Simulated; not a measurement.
# C4H7FSSi at 2 levels of theory: results, times and hardware

C4H7FSSi (SMILES F[SiH]1C=CSCC1) has 14 atoms, and is taken here as neutral and with spin multiplicity 3, which need not be its ground state. A run at the PBE0/def2-SVPD level (210 basis functions) took 11 s, on 4 threads of an Arm Neoverse V1. Every run below took under a minute.

Neighbour distances include: Si–F 1.63 Å, C–S 1.74 to 1.82 Å, Si–C 1.85 to 1.87 Å, C–C 1.35 to 1.52 Å. Single point, run with an electronic-structure code. Settings: def2-SVPD (210 functions); unrestricted. PBE0 took 11 s on 4 threads of an Arm Neoverse V1. Result: energy −943.16708 hartree.

Another geometry was used too. Neighbour distances include: Si–F 1.62 Å, C–S 1.74 to 1.83 Å, Si–C 1.86 to 1.90 Å, C–C 1.34 to 1.52 Å. Single point, computed with an electronic-structure code. Settings: def2-SVP (141 functions); unrestricted; no search from other starts. r²SCAN-D4 took 4.8 s on 4 threads of an Arm Neoverse V1. Result: energy −943.49621 hartree.

The PBE0/def2-SVPD run was launched with `dft run input.yaml --threads 4 --pin off --max-ram 7830MiB --events-out events.jsonl --progress --plain --runs-dir runs`.

Each time is the wall time of a single run on a shared host, where other jobs can slow it. The times of the program are those of a development build of December 2026. Unless noted, its times include a search for a lower state from other starts. The results hold for the settings shown, and need not be converged.
